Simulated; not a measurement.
# The cost of calculations on C3H7N3Si

C3H7N3Si (SMILES Cc1nc([SiH3])n[nH]1) has 14 atoms, and is taken here as neutral and with spin multiplicity 1. A run at the r²SCAN-D4/def2-SVP level (137 basis functions) finished in 1.9 s, on 4 threads of an Arm Neoverse V1. Every run below took under ten seconds.

Neighbour distances include: Si–C 1.87 Å, N–N 1.34 Å, C–N 1.31 to 1.36 Å, C–C 1.48 Å. Single points, run with an electronic-structure code. Hardware for each run: 4 threads of an Arm Neoverse V1.

| Method | Basis | Energy (hartree) | Wall time | Notes |
| --- | --- | --- | --- | --- |
| r²SCAN-D4 | def2-SVP (137 functions) | −571.78467 | 1.9 s | no search from other starts |
| HF | STO-3G (46 functions) | −563.11386 | 0.18 s |  |

No ratio is drawn from the two times, since the runs differ in settings.

The r²SCAN-D4/def2-SVP run was launched with `dft run input.yaml --threads 4 --pin off --max-ram 7830MiB --events-out events.jsonl --progress --plain --runs-dir runs`.

Each time is the wall time of a single run on a shared host, where other jobs can slow it. The times of the program are those of a development build of December 2026. Unless noted, its times include a search for a lower state from other starts. Results belong to these settings; their convergence is not shown here.
